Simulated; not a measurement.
# Timings for C2H5AlCaO: HF and r²SCAN

C2H5AlCaO has 10 atoms, and is taken here as neutral and with spin multiplicity 1. A run at the r²SCAN-D4/def2-SVP level (109 basis functions) needed 2.2 s, on 2 threads of an Arm Neoverse V2.

Neighbour distances include: Ca–Al 2.74 Å, Ca–C 2.47 to 2.66 Å, Al–O 1.64 Å, Al–C 2.05 Å. Single points, computed with an electronic-structure code. Each one ran with 2 threads of an Arm Neoverse V2.
- r²SCAN-D4 (def2-SVP, 109 functions; no search from other starts): 2.2 s; energy −1074.01063 hartree
- HF (STO-3G, 42 functions): 0.18 s; energy −1060.37774 hartree

No cost ratio is given, since the runs differ in settings.

The r²SCAN-D4/def2-SVP run was launched with `dft run input.yaml --threads 2 --pin off --max-ram 4350MiB --events-out events.jsonl --progress --plain --runs-dir runs`.

Each time is the wall time of a single run on a host shared with other jobs, which makes it rough. The times of the program are those of a development build of December 2026. Unless noted, its times include a search for a lower state from other starts. Results belong to these settings; their convergence is not shown here.
